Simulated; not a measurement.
# The cost of calculations on GeSiC2

The system is a periodic cell of composition GeSiC2. A run at the HSE06+SOC level (64 atoms, 1×1×1 k mesh) needed 32 min, on 7 threads of an Arm Neoverse V2.

Cell: 64 atoms, space group P1, edges of 8.920 Å, angles of 90°, 11.09 Å³ per atom. Single point with forces, populations and analysis of states, computed with an electronic-structure code. Settings: plane waves to 420 eV with PAW; a 1×1×1 k mesh; noncollinear spin. HSE06+SOC took 32 min on 7 threads of an Arm Neoverse V2. Result: largest force 0.149 eV/Å.

At one k point in this cell, the results of HSE06+SOC may be off.

Starting cell: 64 atoms, space group P1, edges of 8.922 Å, angles of 90°, 11.10 Å³ per atom. Relaxation of the atoms and part of the cell, computed with an electronic-structure code. Further output: populations. Settings: plane waves to 420 eV with PAW; a 1×1×1 shifted k mesh; no spin polarisation; symmetry off. PBEsol took 40 s on 7 threads of an Arm Neoverse V2. Result: relaxed volume 11.09 Å³/atom, gap 2.41 eV.

The HSE06+SOC run was launched with `dft run in.yaml --threads 7 --pin off --max-ram 13300MiB --runs-dir r --events-out ev --progress --plain`.

Each time is the wall time of a single run on a host shared with other jobs, which makes it rough. The times of the program are those of a development build of December 2026. With spin, its times can include a search for a lower state. Gaps are read on the k mesh, which can miss the band edges. The 1×1×1 mesh is coarse, and a denser one would cost more. The results hold for the settings shown, and need not be converged.
